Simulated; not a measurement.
# How long does r²SCAN take for K2InAlI6?

The system is a crystal of composition K2InAlI6. A run at the r²SCAN level (10 atoms, 4×4×4 k mesh) needed 96 s, on 2 threads of an Intel Xeon at 2.5 GHz (Skylake/Cascade Lake). Every run below took under five minutes.

Cell: 10 atoms, space group Fm-3m, edges of 8.545 Å, angles of 60°, 44.13 Å³ per atom. Single points with forces, stress, Bader charges and fields on a grid, run with an electronic-structure code. Settings: plane waves to 500 eV with PAW; a 4×4×4 k mesh; no spin polarisation. Each one ran with 2 threads of an Intel Xeon at 2.5 GHz (Skylake/Cascade Lake).
- PBE: 82 s; gap 0.83 eV, pressure 0.0 GPa, largest force 0.021 eV/Å
- r²SCAN: 96 s; gap 1.07 eV, pressure −0.4 GPa, largest force 0.043 eV/Å

No cost ratio is given, since the runs differ in settings. From PBE to r²SCAN the gap goes from 0.83 to 1.07 eV.

The r²SCAN run was launched with `dft run input.yaml --threads 2 --pin off --max-ram 4096MiB --backend cpu --events-out ev --progress --plain --runs-dir out`.

Times are wall-clock times, each measured once on a host shared with other jobs, which makes it rough. The times of the program are those of a development build of December 2026. Gaps are read on the k mesh, which can miss the band edges. Results belong to these settings; their convergence is not shown here.
